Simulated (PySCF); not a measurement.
# Timings for C2N2Pr: M06-L and B3LYP

C2N2Pr has 5 atoms, and is taken here with a charge of +1 and with spin multiplicity 1. A run at the B3LYP level (89 basis functions) needed 3.5 s in PySCF, on 2 threads of an Intel Xeon Platinum 8375C (Ice Lake), building on an earlier run.

Neighbour distances: Pr–C 2.34 Å, C–N 1.17 Å. Single points with forces, run with PySCF 2.14.0. Settings: Pr lcecp-1-SVP with ECP48, C def2-SVP, N def2-SVP (89 functions); density fitting; 2 f electrons in the core, outside the multiplicity; started from an earlier run. Hardware for each run: 2 threads of an Intel Xeon Platinum 8375C (Ice Lake).
- M06-L: 5.3 s; energy −218.12663 hartree, HOMO–LUMO gap 3.82 eV
- B3LYP: 3.5 s; energy −218.15601 hartree, HOMO–LUMO gap 5.00 eV

No ratio is drawn from the two times, because of a start from an earlier run.

The B3LYP run was launched with `OMP_NUM_THREADS=2 python run.py`.

Each time is the wall time of a single run on a host shared with other jobs, which makes it rough. Results belong to these settings; their convergence is not shown here.
